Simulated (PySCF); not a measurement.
# Timings for C5H11N2P: KT2 and PBE0

C5H11N2P (SMILES CN=P1(N(C)C)C=C1) has 19 atoms, and is taken here as neutral and with spin multiplicity 1. An NMR calculation at the PBE0/pcSseg-1 level (198 basis functions) needed 40 s in PySCF, on 1 thread of an Arm Neoverse V1.

Neighbour distances include: P–N 1.57 to 1.68 Å, C–P 1.81 Å, C–N 1.44 to 1.45 Å, C–C 1.35 Å. NMR calculations with field gradients, computed with PySCF 2.14.0 (with in-house routines). Settings: density fitting. Each one ran with 1 thread of an Arm Neoverse V1.

| Method | Basis | Mean C shielding (ppm) | Mean H shielding (ppm) | HOMO–LUMO gap (eV) | Wall time | Notes |
| --- | --- | --- | --- | --- | --- | --- |
| KT2 | IGLO-II (255 functions) | 98.6 | 28.00 | 3.28 | 73 s | also a triplet excitation |
| PBE0 | pcSseg-1 (198 functions) | 89.1 | 27.65 | 5.36 | 40 s |  |

No cost ratio is given, since the runs differ in settings.

Times are wall-clock times, each measured once on a host shared with other jobs, which makes it rough. The results hold for the settings shown, and need not be converged.
